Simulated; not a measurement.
# Timings for C3H2Be: HF and r²SCAN

C3H2Be has 6 atoms, and is taken here as neutral and with spin multiplicity 1. A run at the r²SCAN-D4/def2-SVP level (61 basis functions) took 2.3 s, on 1 thread of an Intel Xeon at 2.5 GHz (Skylake/Cascade Lake). Every run below took under ten seconds.

Neighbour distances: C–C 1.28 to 1.32 Å, Be–C 1.79 to 1.95 Å, C–H 1.08 Å, Be–H 1.27 Å. Single points, computed with an electronic-structure code. Hardware for each run: 1 thread of an Intel Xeon at 2.5 GHz (Skylake/Cascade Lake).
- r²SCAN-D4 (def2-SVP, 61 functions; no search from other starts): 2.3 s; energy −129.87007 hartree
- HF (STO-3G, 22 functions): 0.46 s; energy −127.57868 hartree

No cost ratio is given, since the runs differ in settings.

The r²SCAN-D4/def2-SVP run was launched with `dft run input.yaml --threads 1 --pin off --max-ram 2610MiB --events-out events.jsonl --progress --plain --runs-dir runs`.

Times are wall-clock times, each measured once on a host shared with other jobs, which makes it rough. The program was a development build of December 2026, and later builds may differ in speed. Unless noted, its times include a search for a lower state from other starts. The results hold for the settings shown, and need not be converged.
